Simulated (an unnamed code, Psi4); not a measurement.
CH2NP: results and run times by method

CH2NP (SMILES NC#P) has 5 atoms, and is taken here as neutral and with spin multiplicity 1.

Neighbour distances: C–P 1.56 Å, C–N 1.32 Å, N–H 1.01 Å. Single points, computed with the unnamed code. Settings: STO-3G (21 functions). Each run used 1 thread of an Arm Neoverse V2.

Method    Energy (hartree)  Correlation energy (hartree)  Wall time  Notes
PBE       −429.98483        –                             0.92 s
revPBE    −430.18467        –                             0.92 s
r²SCAN    −430.20451        –                             2.3 s
HF        −429.11605        –                             0.10 s
B3LYP     −430.25869        –                             0.94 s
HSE06     −430.02937        –                             1.1 s
PBE0      −430.04053        –                             0.93 s
B2PLYP    −429.97697        –                             1.3 s      7 frozen orbitals
MP2       −429.30844        −0.19239                      0.12 s     7 frozen orbitals
RPA@PBE   −429.40377        −0.30107                      1.4 s      7 frozen orbitals
CCSD(T)   −429.32871        −0.21266                      0.16 s     7 frozen orbitals
CCSDT     −429.32861        −0.21256                      0.30 s     7 frozen orbitals
CCSDT(Q)  −429.33118        −0.21513                      0.34 s     7 frozen orbitals
CCSDTQ    −429.33112        −0.21507                      6.3 s      7 frozen orbitals
full CI   −429.33126        –                             44 s       7 frozen orbitals

At the same numerical settings on the same kind of machine, HSE06 took about 0.49 times as long as r²SCAN, B2PLYP about 0.59 times and RPA@PBE about 0.60 times. A ratio under one can come from fewer iterations or a quieter host. No ratio to r²SCAN is drawn for the other higher levels, because of different settings or a very short run. CCSDTQ lies 2.41 millihartree below CCSD(T).

The geometry is the same as above. Single points, run with Psi4 1.11.

Method   Basis                              Energy (hartree)  Correlation energy (hartree)  HOMO–LUMO gap (eV)  Dipole (D)  Hardware                                             Notes
SOGGA11  cc-pVTZ (122 functions)            −435.41805        –                             3.34                3.47        1 thread, Intel Xeon 6975P-C (Granite Rapids)
MN15-L   heavy-aug-cc-pVTZ (170 functions)  −435.26761        –                             4.01                3.38        1 thread, Intel Xeon 6975P-C (Granite Rapids)        density fitting
B3LYP    6-31G* (53 functions)              −435.35924        –                             4.94                3.47        1 thread, Intel Xeon Platinum 8259CL (Cascade Lake)  Cartesian functions
CCSD     6-31G* (53 functions)              −434.56149        −0.41850                      –                   –           1 thread, Intel Xeon 6975P-C (Granite Rapids)        7 frozen orbitals; density fitting; Cartesian functions

No ratio to SOGGA11/cc-pVTZ is drawn for MN15-L/heavy-aug-cc-pVTZ, B3LYP/6-31G* or CCSD/6-31G*, since the runs differ in hardware or settings.

The MN15-L/heavy-aug-cc-pVTZ run was launched with:
    psi4 --qcschema job.json -n 1 --memory 1600MB

Each time is the wall time of a single run on a host shared with other jobs, which makes it rough. The times of the unnamed code are those of a development build of December 2026. Unless noted, its times include a search for a lower state from other starts. Results belong to these settings; their convergence is not shown here.
